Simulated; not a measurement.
# How long does CCSDT(Q) take for GaAsH3?

GaAsH3 has 5 atoms, and is taken here with a charge of +1 and with spin multiplicity 3, which need not be its ground state. A run at the CCSDT(Q)/cc-pVDZ level (69 basis functions) took 96 s, on 1 thread of an Intel Xeon at 2.5 GHz. Every run below took under five minutes.

Neighbour distances: Ga–As 2.46 Å, As–H 1.52 to 1.53 Å, Ga–H 1.60 Å. Single points, run with an electronic-structure code. Settings: cc-pVDZ (69 functions); unrestricted. Hardware for each run: 1 thread of an Intel Xeon at 2.5 GHz.

| Method | Energy (hartree) | Correlation energy (hartree) | Wall time | Notes |
| --- | --- | --- | --- | --- |
| PBE | −4161.46135 | – | 4.5 s |  |
| r²SCAN | −4162.06973 | – | 8.0 s |  |
| HF | −4158.80084 | – | 10 s |  |
| B3LYP | −4162.18974 | – | 6.0 s |  |
| PBE0 | −4161.56765 | – | 7.0 s |  |
| ωB97M-V | −4161.85071 | – | 32 s |  |
| B2PLYP | −4161.24967 | – | 7.0 s | 28 frozen orbitals |
| RPA@PBE | −4159.06260 | −0.30460 | 7.0 s | 28 frozen orbitals |
| CCSD(T) | −4158.97689 | −0.17605 | 13 s | 28 frozen orbitals |
| CCSDT(Q) | −4158.97827 | −0.17742 | 96 s | 28 frozen orbitals |

No ratio to PBE is drawn for the higher levels, because of searches for a lower state. CCSDT(Q) lies 1.38 millihartree below CCSD(T).

The CCSDT(Q) run was launched with `dft run in.yaml --threads 1 --pin off --events-out ev --progress --plain --max-ram 2393MiB`.

Each time is the wall time of a single run on a host shared with other jobs, which makes it rough. The times of the program are those of a development build of December 2026. Unless noted, its times include a search for a lower state from other starts. Results belong to these settings; their convergence is not shown here.
